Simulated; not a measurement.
# Timings for LiTi23O48: PBEsol and HSE06

The system is a supercell of composition LiTi23O48 with a charge of −3 per cell. A run at the HSE06 level (72 atoms, 1×1×1 shifted k mesh) took 16 s, on one NVIDIA GB200 GPU and 8 threads of an Arm Neoverse V2. Every run below took under a minute.

Cell: 72 atoms, edges of 9.183, 9.183 and 8.817 Å, angles of 90°, 10.33 Å³ per atom. Single point with forces, populations and analysis of states, run with an electronic-structure code. Settings: plane waves to 420 eV with PAW; a 1×1×1 shifted k mesh; no spin polarisation; symmetry off. HSE06 took 16 s on one NVIDIA GB200 GPU and 8 threads of an Arm Neoverse V2. Result: gap 3.65 eV, largest force 0.436 eV/Å.

Starting cell: 72 atoms, edges of 9.183, 9.183 and 8.817 Å, angles of 90°, 10.33 Å³ per atom. Its atoms' positions may differ from those above. Relaxation of the atoms, computed with an electronic-structure code. Further output: populations. Settings: plane waves to 420 eV with PAW; a 1×1×1 shifted k mesh; no spin polarisation; symmetry off. PBEsol took 8.6 s on one NVIDIA GB200 GPU and 8 threads of an Arm Neoverse V2. Result: gap 2.11 eV.

The HSE06 run was launched with `dft run in.yaml --threads 8 --pin off --max-ram 118750MiB --runs-dir r --events-out ev --progress --plain --backend cuda --devices 0, --max-vram 170GiB`.

Times are wall-clock times, each measured once on a shared host, where other jobs can slow it. Other jobs may have used the GPU too. The times of the program are those of a development build of December 2026. Gaps lie between the cell's highest filled and lowest empty level on the k mesh. The 1×1×1 mesh is coarse, and a denser one would cost more. Results belong to these settings; their convergence is not shown here.
